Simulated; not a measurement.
# Pt4Au at 8 levels of theory: results, times and hardware

Pt4Au has 5 atoms, and is taken here with a charge of +1 and with spin multiplicity 1. A run at the CCSD(T)/def2-SVP level (160 basis functions) finished in 16 min, on 4 threads of an Intel Xeon at 2.5 GHz, building on an earlier run.

Neighbour distances: Pt–Au 2.50 to 2.69 Å, Pt–Pt 2.42 to 2.46 Å. Single points, computed with an electronic-structure code. Settings: no search from other starts; core potential; started from an earlier run. Each one ran with 4 threads of an Intel Xeon at 2.5 GHz.

| Method | Basis | Energy (hartree) | Correlation energy (hartree) | HOMO–LUMO gap (eV) | Wall time | Notes |
| --- | --- | --- | --- | --- | --- | --- |
| PBE-D4 | def2-TZVP (200 functions) | −613.15384 | – | – | 23 s | also forces |
| r²SCAN-D4 | def2-TZVP (200 functions) | −613.16664 | – | 0.10 | 17 s |  |
| HF | def2-TZVP (200 functions) | −608.15609 | – | 7.59 | 32 s |  |
| BHLYP-D4 | def2-TZVP (200 functions) | −612.11594 | – | 3.90 | 24 s |  |
| PBE0-D4 | def2-TZVP (200 functions) | −612.83596 | – | 1.90 | 17 s |  |
| B2PLYP | def2-TZVP (200 functions) | −611.93854 | – | – | 27 s | no frozen orbitals |
| MP2 | def2-TZVP (200 functions) | −610.46689 | −2.31080 | – | 89 s | no frozen orbitals |
| CCSD(T) | def2-SVP (160 functions) | −609.91050 | −1.80431 | – | 16 min | no frozen orbitals |

No ratio to PBE-D4/def2-TZVP is drawn for the higher levels, since the runs differ in settings.

The CCSD(T)/def2-SVP run was launched with `dft run in.yaml --threads 4 --pin off --events-out ev --progress --plain --max-ram 4787MiB`.

Each time is the wall time of a single run on a host shared with other jobs, which makes it rough. The program was a development build of December 2026, and later builds may differ in speed. Results belong to these settings; their convergence is not shown here.
